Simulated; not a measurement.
# AgZn3TlN3: results and run times by method

The system is a crystal of composition AgZn3TlN3. A run at the r²SCAN level (8 atoms, 8×8×4 k mesh) finished in 2.3 min, on 1 thread of an AMD EPYC 7R43 (Zen 3). Every run below took under five minutes.

Cell: 8 atoms, space group Pmm2, edges of 3.582, 3.686 and 9.904 Å, angles of 90°, 16.35 Å³ per atom. Single points with forces and stress, run with an electronic-structure code. Settings: no spin polarisation. Each run used 1 thread of an AMD EPYC 7R43 (Zen 3).
- PBE (plane waves to 420 eV with PAW; 6×6×2 mesh): 22 s; no gap, pressure 0.1 GPa, largest force 0.014 eV/Å
- r²SCAN (plane waves to 500 eV with PAW; 8×8×4 mesh): 2.3 min; no gap, pressure −3.3 GPa, largest force 0.290 eV/Å

No ratio is drawn from the two times, since the runs differ in settings.

The r²SCAN run was launched with `dft run input.yaml --threads 1 --pin off --max-ram 2560MiB --backend cpu --events-out ev --progress --plain --runs-dir out`.

Times are wall-clock times, each measured once on a shared host, where other jobs can slow it. The program was a development build of December 2026, and later builds may differ in speed. The results hold for the settings shown, and need not be converged.
